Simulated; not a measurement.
What LDA and CCSD(T) cost for CH3BiClFO

CH3BiClFO (SMILES C[O][Bi]([F])[Cl]) has 8 atoms, and is taken here as neutral and with spin multiplicity 1. A run at the CCSD(T)/def2-TZVPP level (227 basis functions) finished in 2.5 min, on 4 threads of an AMD EPYC 7B13 (Zen 3).

Neighbour distances include: Bi–Cl 2.43 Å, Bi–F 2.01 Å, Bi–O 2.02 Å, C–O 1.41 Å. Single points, computed with an electronic-structure code. Each one ran with 4 threads of an AMD EPYC 7B13 (Zen 3).

Method        Basis                         Energy (hartree)  Correlation energy (hartree)  HOMO–LUMO gap (eV)  Dipole (D)  Wall time  Notes
LDA           def2-TZVPP (227 functions)    −886.70404        –                             4.37                –           1.1 s      core potential
revPBE-D4     def2-TZVPP (227 functions)    −889.95062        –                             4.51                –           1.6 s      core potential
B97M-V        def2-TZVPP (227 functions)    −889.83031        –                             5.00                –           6.0 s      core potential
r²SCAN-D4     def2-TZVPP (227 functions)    −889.97918        –                             5.02                2.95        3.4 s      core potential; also forces
CAM-B3LYP-D4  def2-TZVPP (227 functions)    −889.93018        –                             9.05                –           2.9 s      core potential
HSE06-D4      def2-TZVPP (227 functions)    −889.61609        –                             5.95                –           2.8 s      core potential
PBE0-D4       def2-TZVPP (227 functions)    −889.63468        –                             6.72                –           2.4 s      core potential
B2PLYP        def2-TZVPP (227 functions)    −889.51093        –                             –                   –           4.6 s      12 frozen orbitals; core potential
MP2           ANO-RCC-VTZP (259 functions)  −22211.01736      −1.85812                      –                   –           52 s       no frozen orbitals; also forces
RPA@PBE       def2-TZVPP (227 functions)    −888.95042        −1.88610                      –                   –           5.5 s      12 frozen orbitals; core potential
CCSD(T)       def2-TZVPP (227 functions)    −888.47131        −1.32703                      –                   –           2.5 min    12 frozen orbitals; core potential

At the same numerical settings on the same kind of machine, B2PLYP/def2-TZVPP took about 4.4 times as long as LDA/def2-TZVPP, RPA@PBE/def2-TZVPP about 5.3 times and CCSD(T)/def2-TZVPP about 140 times. No ratio to LDA/def2-TZVPP is drawn for r²SCAN-D4/def2-TZVPP or MP2/ANO-RCC-VTZP, since the runs differ in settings.

The CCSD(T)/def2-TZVPP run was launched with:
    dft run in.yaml --threads 4 --pin off --events-out ev --progress --plain --max-ram 10444MiB

Each time is the wall time of a single run on a shared host, where other jobs can slow it. The times of the program are those of a development build of December 2026. Unless noted, its times include a search for a lower state from other starts. The results hold for the settings shown, and need not be converged.
